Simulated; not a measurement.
# C6H9NO: results and run times by method

C6H9NO (SMILES C#CC1COCC1N) has 17 atoms, and is taken here as neutral and with spin multiplicity 1. A run at the CCSD(T)/def2-SVP level (157 basis functions) took 1.7 min, on 2 threads of an Arm Neoverse V2.

Neighbour distances include: C–O 1.41 Å, C–N 1.44 Å, C–C 1.22 to 1.58 Å, N–H 1.02 Å. Single points, computed with an electronic-structure code. Each one ran with 2 threads of an Arm Neoverse V2.

| Method | Basis | Energy (hartree) | Correlation energy (hartree) | Wall time | Notes |
| --- | --- | --- | --- | --- | --- |
| MP2 | def2-TZVPP (374 functions) | −363.23133 | −1.42108 | 21 s | 8 frozen orbitals |
| CCSD(T) | def2-SVP (157 functions) | −362.65846 | −1.25933 | 1.7 min | 8 frozen orbitals |

No ratio is drawn from the two times, since the runs differ in settings.

Another geometry was used too. Neighbour distances include: C–O 1.41 Å, C–N 1.44 Å, C–C 1.20 to 1.57 Å, N–H 1.01 to 1.02 Å. Single point, run with an electronic-structure code. Settings: def2-SVP (157 functions); no search from other starts. r²SCAN-D4 took 3.9 s on 2 threads of an Arm Neoverse V2. Result: energy −363.45779 hartree, HOMO–LUMO gap 5.99 eV.

The CCSD(T)/def2-SVP run was launched with `dft run input.yaml --threads 2 --pin off --max-ram 5220MiB --events-out events.jsonl --progress --plain --runs-dir runs`.

Each time is the wall time of a single run on a shared host, where other jobs can slow it. The program was a development build of December 2026, and later builds may differ in speed. Unless noted, its times include a search for a lower state from other starts. The results hold for the settings shown, and need not be converged.
